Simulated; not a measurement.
How long does PBE0 take for CdH4O2Cl2?

CdH4O2Cl2 has 9 atoms, and is taken here as neutral and with spin multiplicity 3, which need not be its ground state. A run at the PBE0-D4/def2-TZVP level (200 basis functions) took 23 s, on 4 threads of an Arm Neoverse V1. Every run below took under a minute.

Neighbour distances: Cd–Cl 2.36 Å, Cd–O 2.39 Å, O–H 0.96 to 0.97 Å. Single points, run with an electronic-structure code. Settings: def2-TZVP (200 functions); unrestricted; no search from other starts; core potential. Each one ran with 4 threads of an Arm Neoverse V1.

Method     Energy (hartree)  Wall time  Notes
PBE-D4     −1240.53472       17 s       started from an earlier run
r²SCAN-D4  −1240.98205       23 s       started from an earlier run
PBE0-D4    −1240.57943       23 s

No ratio to PBE-D4 is drawn for r²SCAN-D4 or PBE0-D4, because of different settings or a start from an earlier run.

The PBE0-D4 run was launched with:
    dft run in.yaml --threads 4 --pin off --events-out ev --progress --plain --max-ram 3916MiB

Times are wall-clock times, each measured once on a host shared with other jobs, which makes it rough. The times of the program are those of a development build of December 2026. The results hold for the settings shown, and need not be converged.
